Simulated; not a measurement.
# What PBE and CCSD(T) cost for C6H18GaN

C6H18GaN has 26 atoms, and is taken here as neutral and with spin multiplicity 1. A run at the CCSD(T)/def2-TZVPP level finished in 51 s, on one NVIDIA H100 GPU and 4 threads of an AMD EPYC 7R13 (Zen 3). Every run below took under a minute.

Neighbour distances: Ga–N 2.21 Å, Ga–C 2.00 Å, C–N 1.46 Å, C–H 1.10 to 1.11 Å. Single points, run with an electronic-structure code. Settings: def2-TZVPP. Each one ran with one NVIDIA H100 GPU and 4 threads of an AMD EPYC 7R13 (Zen 3).

| Method | Energy (hartree) | Dipole (D) | Wall time | Notes |
| --- | --- | --- | --- | --- |
| PBE-D4 | −2218.51449 | 3.97 | 2.3 s | also forces |
| r²SCAN-D4 | −2219.02023 | 4.04 | 2.4 s | also forces |
| B3LYP-D4 | −2219.31342 | 4.09 | 2.5 s | also forces |
| PBE0-D4 | −2218.60735 | 4.06 | 2.5 s | also forces |
| ωB97M-V | −2218.92655 | 4.08 | 4.3 s | also forces |
| B2PLYP | −2218.55908 | – | 3.7 s |  |
| MP2 | −2217.05182 | – | 2.0 s |  |
| CCSD(T) | −2217.19610 | – | 51 s |  |

No ratio to PBE-D4 is drawn for the higher levels, because of different settings or a GPU on a shared host.

Each time is the wall time of a single run on a host shared with other jobs, which makes it rough. Other jobs may have used the GPU too. The program was a development build of December 2026, and later builds may differ in speed. Unless noted, its times include a search for a lower state from other starts. Results belong to these settings; their convergence is not shown here.
